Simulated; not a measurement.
# FeB26As27 at 2 levels of theory: results, times and hardware

The system is a supercell of composition FeB26As27. A run at the r²SCAN level (54 atoms, 2×2×2 k mesh) needed 2.6 min, on 4 threads of an Arm Neoverse V2. Every run below took under ten minutes.

Cell: 54 atoms, edges of 10.134 Å, angles of 60°, 13.63 Å³ per atom. Single points with forces, stress, populations and field gradients, computed with an electronic-structure code. Settings: a 2×2×2 k mesh; spin-polarised. Each one ran with 4 threads of an Arm Neoverse V2.
- PBE+U (plane waves to 420 eV with PAW; U = 4 eV on Fe): 8.8 min; no gap, pressure 5.6 GPa, largest force 1.473 eV/Å, net moment 3.25 μB
- r²SCAN (plane waves to 500 eV with PAW): 2.6 min; no gap, pressure 2.6 GPa, largest force 0.096 eV/Å, net moment 1.00 μB

No cost ratio is given, since the runs differ in settings.

The r²SCAN run was launched with `dft run input.yaml --threads 4 --pin off --max-ram 10240MiB --backend cpu --events-out ev --progress --plain --runs-dir out`.

Times are wall-clock times, each measured once on a host shared with other jobs, which makes it rough. The times of the program are those of a development build of December 2026. With spin, its times can include a search for a lower state. Results belong to these settings; their convergence is not shown here.
